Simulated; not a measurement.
# What PBE and CCSD(T) cost for H3SeSO

H3SeSO has 6 atoms, and is taken here with a charge of +1 and with spin multiplicity 1. A run at the CCSD(T)/def2-TZVPP level (163 basis functions) finished in 59 s, on 2 threads of an Arm Neoverse V1. Every run below took under five minutes.

Neighbour distances: Se–S 2.06 Å, S–O 2.01 Å, Se–H 1.48 Å, O–H 0.97 Å. Single points, computed with an electronic-structure code. Settings: def2-TZVPP (163 functions). Hardware for each run: 2 threads of an Arm Neoverse V1.
- PBE-D4: 2.1 s; energy −2875.91460 hartree
- r²SCAN-D4: 4.5 s; energy −2876.43699 hartree
- B3LYP-D4: 3.2 s; energy −2876.57221 hartree
- PBE0-D4: 3.1 s; energy −2876.00998 hartree, HOMO–LUMO gap 4.45 eV
- ωB97M-V: 10 s; energy −2876.32345 hartree
- CCSD(T) (15 frozen orbitals): 59 s; energy −2874.47277 hartree, correlation energy −0.75109 hartree

On like hardware and at like settings, r²SCAN-D4 took about 2.2 times as long as PBE-D4, ωB97M-V about 4.9 times and CCSD(T) about 29 times.

The CCSD(T) run was launched with `dft run in.yaml --threads 2 --pin off --events-out ev --progress --plain --max-ram 4352MiB`.

Each time is the wall time of a single run on a host shared with other jobs, which makes it rough. The times of the program are those of a development build of December 2026. Unless noted, its times include a search for a lower state from other starts. Results belong to these settings; their convergence is not shown here.
